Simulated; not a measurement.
# Timings for GaBSiNH7O: LDA, CCSD(T) and more

GaBSiNH7O (SMILES B[NH][GaH][O][SiH3]) has 12 atoms, and is taken here as neutral and with spin multiplicity 1. A run at the CCSD(T)/def2-TZVPP level (281 basis functions) needed 5.9 min, on 4 threads of an Arm Neoverse V1.

Neighbour distances include: Ga–O 1.78 Å, Ga–N 1.84 Å, Si–O 1.63 Å, B–N 1.40 Å. Single points, computed with an electronic-structure code. Hardware for each run: 4 threads of an Arm Neoverse V1.

| Method | Basis | Energy (hartree) | Correlation energy (hartree) | HOMO–LUMO gap (eV) | Dipole (D) | Wall time | Notes |
| --- | --- | --- | --- | --- | --- | --- | --- |
| LDA | def2-TZVPP (281 functions) | −2368.05695 | – | 5.09 | – | 1.6 s |  |
| BLYP-D4 | def2-TZVPP (281 functions) | −2373.60374 | – | 5.26 | – | 3.0 s |  |
| B97M-V | def2-TZVPP (281 functions) | −2373.10551 | – | 5.80 | – | 13 s |  |
| r²SCAN-D4 | def2-TZVPP (281 functions) | −2373.44713 | – | 5.92 | 0.31 | 7.0 s | also forces |
| HSE06-D4 | def2-TZVPP (281 functions) | −2372.99552 | – | 6.76 | – | 4.9 s |  |
| PBE0-D4 | def2-TZVPP (281 functions) | −2373.01171 | – | 7.53 | – | 4.5 s |  |
| r²SCANh-D4 | def2-TZVPP (281 functions) | −2373.42730 | – | 6.73 | – | 7.5 s |  |
| B2PLYP | def2-TZVPP (281 functions) | −2372.96855 | – | – | – | 8.0 s | 17 frozen orbitals |
| MP2 | def2-QZVPP (540 functions) | −2371.71812 | −1.19857 | – | – | 34 s | 17 frozen orbitals |
| RPA@PBE | def2-TZVPP (281 functions) | −2371.87056 | −1.49202 | – | – | 8.0 s | 17 frozen orbitals |
| CCSD(T) | def2-TZVPP (281 functions) | −2371.43512 | −0.97367 | – | – | 5.9 min | 17 frozen orbitals |

On like hardware and at like settings, B2PLYP/def2-TZVPP took about 4.9 times as long as LDA/def2-TZVPP, RPA@PBE/def2-TZVPP about 4.9 times and CCSD(T)/def2-TZVPP about 210 times. No ratio to LDA/def2-TZVPP is drawn for r²SCAN-D4/def2-TZVPP or MP2/def2-QZVPP, since the runs differ in settings.

The CCSD(T)/def2-TZVPP run was launched with `dft run in.yaml --threads 4 --pin off --events-out ev --progress --plain --max-ram 10444MiB`.

Times are wall-clock times, each measured once on a shared host, where other jobs can slow it. The times of the program are those of a development build of December 2026. Unless noted, its times include a search for a lower state from other starts. Results belong to these settings; their convergence is not shown here.
